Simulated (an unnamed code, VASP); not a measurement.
# ScGaI6 at 2 levels of theory: results, times and hardware

The system is a crystal of composition ScGaI6. A relaxation of cell and atoms at the r²SCAN+rVV10 level (8 atoms, 4×4×4 k mesh) needed 96 s in the unnamed code, on 4 threads of an Arm Neoverse V1.

Starting cell: 8 atoms, space group R-3m, edges of 8.400 Å, angles of 113°, 48.20 Å³ per atom. Relaxation of cell and atoms, run with the unnamed code. Settings: plane waves to 500 eV with PAW; a 4×4×4 k mesh; no spin polarisation. r²SCAN+rVV10 took 96 s on 4 threads of an Arm Neoverse V1. Result: relaxed volume 48.32 Å³/atom, gap 1.27 eV.

The cell is the same as at the start above. Single point with forces, stress and fields on a grid, run with VASP 6.6.1. Settings: plane waves to 500 eV with PAW (Ga_d, I, Sc_sv); a 4×4×4 k mesh; no spin polarisation. PBEsol with 1 MPI rank on an Intel Xeon. Result: gap 0.95 eV, pressure 0.1 GPa, largest force 0.020 eV/Å.

The r²SCAN+rVV10 run was launched with `dft run input.yaml --threads 4 --pin off --max-ram 4608MiB --backend cpu --events-out ev --progress --plain --runs-dir out`.

Times are wall-clock times, each measured once on a shared host, where other jobs can slow it. The times of the unnamed code are those of a development build of December 2026. Gaps are read on the k mesh, which can miss the band edges. The results hold for the settings shown, and need not be converged.
